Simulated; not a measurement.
# What LDA and CCSD(T) cost for CH7NOSn

CH7NOSn (SMILES C[O][SnH2][NH2]) has 11 atoms, and is taken here as neutral and with spin multiplicity 1. A run at the CCSD(T)/def2-TZVPP level (241 basis functions) took 3.2 min, on 4 threads of an Arm Neoverse V2. Every run below took under five minutes.

Neighbour distances include: Sn–O 1.96 Å, Sn–N 2.02 Å, C–O 1.40 Å, Sn–H 1.70 to 1.71 Å. Single points, computed with an electronic-structure code. Settings: core potential. Each run used 4 threads of an Arm Neoverse V2.

| Method | Basis | Energy (hartree) | Correlation energy (hartree) | HOMO–LUMO gap (eV) | Dipole (D) | Wall time | Notes |
| --- | --- | --- | --- | --- | --- | --- | --- |
| LDA | def2-TZVPP (241 functions) | −384.92363 | – | 4.83 | – | 1.1 s |  |
| BLYP-D4 | def2-TZVPP (241 functions) | −386.56079 | – | 4.81 | – | 1.9 s |  |
| B97M-V | def2-TZVPP (241 functions) | −386.63179 | – | 5.51 | – | 8.5 s |  |
| r²SCAN-D4 | def2-TZVPP (241 functions) | −386.64663 | – | 5.60 | 2.23 | 4.4 s | also forces |
| CAM-B3LYP-D4 | def2-TZVPP (241 functions) | −386.57865 | – | 9.47 | – | 2.9 s |  |
| HSE06-D4 | def2-TZVPP (241 functions) | −386.46118 | – | 6.48 | – | 2.9 s |  |
| PBE0-D4 | def2-TZVPP (241 functions) | −386.47240 | – | 7.25 | – | 2.6 s |  |
| B2PLYP | def2-TZVPP (241 functions) | −386.31678 | – | – | – | 5.0 s | 7 frozen orbitals |
| MP2 | def2-QZVPP (463 functions) | −385.90950 | −1.22741 | – | – | 18 s | 7 frozen orbitals |
| RPA@PBE | def2-TZVPP (241 functions) | −386.11909 | −1.50777 | – | – | 6.5 s | 7 frozen orbitals |
| CCSD(T) | def2-TZVPP (241 functions) | −385.69708 | −1.02621 | – | – | 3.2 min | 7 frozen orbitals |

On like hardware and at like settings, B2PLYP/def2-TZVPP took about 4.4 times as long as LDA/def2-TZVPP, RPA@PBE/def2-TZVPP about 5.7 times and CCSD(T)/def2-TZVPP about 170 times. No ratio to LDA/def2-TZVPP is drawn for r²SCAN-D4/def2-TZVPP or MP2/def2-QZVPP, since the runs differ in settings.

The CCSD(T)/def2-TZVPP run was launched with `dft run in.yaml --threads 4 --pin off --events-out ev --progress --plain --max-ram 10444MiB`.

Times are wall-clock times, each measured once on a shared host, where other jobs can slow it. The times of the program are those of a development build of December 2026. Unless noted, its times include a search for a lower state from other starts. Results belong to these settings; their convergence is not shown here.
